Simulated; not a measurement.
# Timings for Zr4H14O15: PBE, PBE0 and more

Zr4H14O15 has 33 atoms, and is taken here with a charge of −1 and with spin multiplicity 2. A run at the PBE0-D4/def2-TZVP level (709 basis functions) needed 12 s, on one NVIDIA H100 GPU and 2 threads of an AMD EPYC 7R13 (Zen 3). Every run below took under a minute.

Neighbour distances: Zr–Zr 3.41 to 4.15 Å, Zr–O 1.93 to 2.74 Å, O–H 0.97 to 0.99 Å. Single points, run with an electronic-structure code. Settings: def2-TZVP (709 functions); unrestricted; no search from other starts; density fitting; core potential. Hardware for each run: one NVIDIA H100 GPU and 2 threads of an AMD EPYC 7R13 (Zen 3).
- LDA (started from an earlier run): 14 s; energy −1318.24106 hartree
- PBE-D4 (started from an earlier run): 15 s; energy −1325.59939 hartree
- PBE0-D4: 12 s; energy −1325.43803 hartree

No ratio to PBE-D4 is drawn for PBE0-D4, since the runs differ in settings. The highest filled level lies above zero in at least one run, where the extra charge is then held only by the finite basis.

The PBE0-D4 run was launched with `dft run in.yaml --threads 2 --pin off --events-out ev --progress --plain --max-ram 32768MiB --backend cuda --devices 0, --max-vram 18GiB`.

Times are wall-clock times, each measured once on a host shared with other jobs, which makes it rough. Other jobs may have used the GPU too. The program was a development build of December 2026, and later builds may differ in speed. Results belong to these settings; their convergence is not shown here.
